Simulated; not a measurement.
# GaSiH5: results and run times by method

GaSiH5 has 7 atoms, and is taken here as neutral and with spin multiplicity 3, which need not be its ground state. A run at the PBE0-D4/def2-TZVP level (115 basis functions) took 2.2 s, on 2 threads of an AMD EPYC 7R13 (Zen 3). Every run below took under ten seconds.

Neighbour distances: Ga–Si 2.42 Å, Ga–H 1.58 Å, Si–H 1.48 to 1.49 Å. Single points, run with an electronic-structure code. Settings: def2-TZVP (115 functions); unrestricted; no search from other starts. Each one ran with 2 threads of an AMD EPYC 7R13 (Zen 3).

| Method | Energy (hartree) | Wall time | Notes |
| --- | --- | --- | --- |
| PBE-D4 | −2216.75344 | 1.6 s | started from an earlier run |
| r²SCAN-D4 | −2217.16563 | 3.2 s | started from an earlier run |
| PBE0-D4 | −2216.82234 | 2.2 s |  |

No ratio to PBE-D4 is drawn for r²SCAN-D4 or PBE0-D4, because of different settings or a start from an earlier run.

The PBE0-D4 run was launched with `dft run in.yaml --threads 2 --pin off --events-out ev --progress --plain --max-ram 32768MiB --backend cpu`.

Times are wall-clock times, each measured once on a host shared with other jobs, which makes it rough. The times of the program are those of a development build of December 2026. Results belong to these settings; their convergence is not shown here.
